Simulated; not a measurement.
# Timings for ZrSeO: PBEsol and r²SCAN

The system is a crystal of composition ZrSeO. A relaxation of cell and atoms at the r²SCAN+rVV10 level (6 atoms, 6×6×4 k mesh) needed 5.2 min, on 2 threads of an Intel Xeon at 2.5 GHz (Skylake/Cascade Lake). Every run below took under ten minutes.

Starting cell: 6 atoms, space group Pmmn, edges of 3.555, 3.911 and 8.606 Å, angles of 90°, 19.94 Å³ per atom. Relaxation of cell and atoms, run with an electronic-structure code. Settings: plane waves to 500 eV with PAW; a 6×6×4 k mesh; no spin polarisation. r²SCAN+rVV10 took 5.2 min on 2 threads of an Intel Xeon at 2.5 GHz (Skylake/Cascade Lake). Result: relaxed volume 20.29 Å³/atom, gap 1.54 eV.

Starting cell: 6 atoms, space group P1, edges of 3.502, 3.974 and 8.474 Å, angles of 89.6°, 89.8° and 89.3°, 19.65 Å³ per atom. Relaxation of cell and atoms, computed with an electronic-structure code. Further output: fields on a grid. Settings: plane waves to 420 eV with PAW; a 6×4×2 k mesh; no spin polarisation. PBEsol took 55 s on 2 threads of an Arm Neoverse V2. Result: relaxed volume 19.98 Å³/atom, gap 1.21 eV.

The r²SCAN+rVV10 run was launched with `dft run input.yaml --threads 2 --pin off --max-ram 2211MiB --backend cpu --events-out ev --progress --plain --runs-dir out`.

Times are wall-clock times, each measured once on a host shared with other jobs, which makes it rough. The times of the program are those of a development build of December 2026. Gaps are read on the k mesh, which can miss the band edges. The results hold for the settings shown, and need not be converged.
